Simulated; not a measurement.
# Timings for Si2Te: PBE, CCSD(T) and more

Si2Te has 3 atoms, and is taken here with a charge of +1 and with spin multiplicity 2. A run at the CCSD(T)/def2-TZVPP level (134 basis functions) needed 9.0 s, on one NVIDIA H100 GPU and 2 threads of an AMD EPYC 7R13 (Zen 3), building on an earlier run.

Neighbour distances: Si–Te 2.48 Å, Si–Si 2.40 Å. Single points, computed with an electronic-structure code. Settings: unrestricted; core potential.
- PBE-D4 (def2-TZVP, 124 functions; no search from other starts; started from an earlier run): 1.9 s on 2 threads of an AMD EPYC 7R13 (Zen 3); energy −846.43708 hartree
- r²SCAN-D4 (def2-TZVP, 124 functions; no search from other starts; started from an earlier run): 5.0 s on 2 threads of an AMD EPYC 7R13 (Zen 3); energy −846.77039 hartree
- PBE0-D4 (def2-TZVP, 124 functions): 4.2 s on 2 threads of an AMD EPYC 7R13 (Zen 3); energy −846.49465 hartree
- CCSD(T) (def2-TZVPP, 134 functions; 14 frozen orbitals; no search from other starts; started from an earlier run): 9.0 s on one NVIDIA H100 GPU and 2 threads of an AMD EPYC 7R13 (Zen 3); energy −845.24331 hartree, correlation energy −0.64401 hartree

No ratio to PBE-D4/def2-TZVP is drawn for r²SCAN-D4/def2-TZVP, PBE0-D4/def2-TZVP or CCSD(T)/def2-TZVPP, because of different hardware or settings or a start from an earlier run. ⟨S²⟩ of the unrestricted determinant reaches 0.91, against 0.75 for a pure spin state.

The CCSD(T)/def2-TZVPP run was launched with `dft run in.yaml --threads 2 --pin off --events-out ev --progress --plain --max-ram 32768MiB --backend cuda --devices 0, --max-vram 18GiB`.

Times are wall-clock times, each measured once on a shared host, where other jobs can slow it. Other jobs may have used the GPU too. The times of the program are those of a development build of December 2026. Unless noted, its times include a search for a lower state from other starts. Results belong to these settings; their convergence is not shown here.
